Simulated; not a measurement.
# What HF and r²SCAN cost for C2H6BCu

C2H6BCu has 10 atoms, and is taken here as neutral and with spin multiplicity 1. A run at the r²SCAN-D4/def2-SVP level (103 basis functions) took 1.4 s, on 2 threads of an Intel Xeon Platinum 8375C (Ice Lake). Every run below took under ten seconds.

Neighbour distances include: Cu–C 2.17 to 2.49 Å, C–C 1.58 Å, B–C 1.52 to 1.54 Å, Cu–H 1.47 Å. Single points, computed with an electronic-structure code. Each run used 2 threads of an Intel Xeon Platinum 8375C (Ice Lake).
- r²SCAN-D4 (def2-SVP, 103 functions; no search from other starts): 1.4 s; energy −1744.71047 hartree
- HF (STO-3G, 39 functions): 1.4 s; energy −1722.73946 hartree

No ratio is drawn from the two times, since the runs differ in settings.

The r²SCAN-D4/def2-SVP run was launched with `dft run input.yaml --threads 2 --pin off --max-ram 4350MiB --events-out events.jsonl --progress --plain --runs-dir runs`.

Times are wall-clock times, each measured once on a host shared with other jobs, which makes it rough. The program was a development build of December 2026, and later builds may differ in speed. Unless noted, its times include a search for a lower state from other starts. Results belong to these settings; their convergence is not shown here.
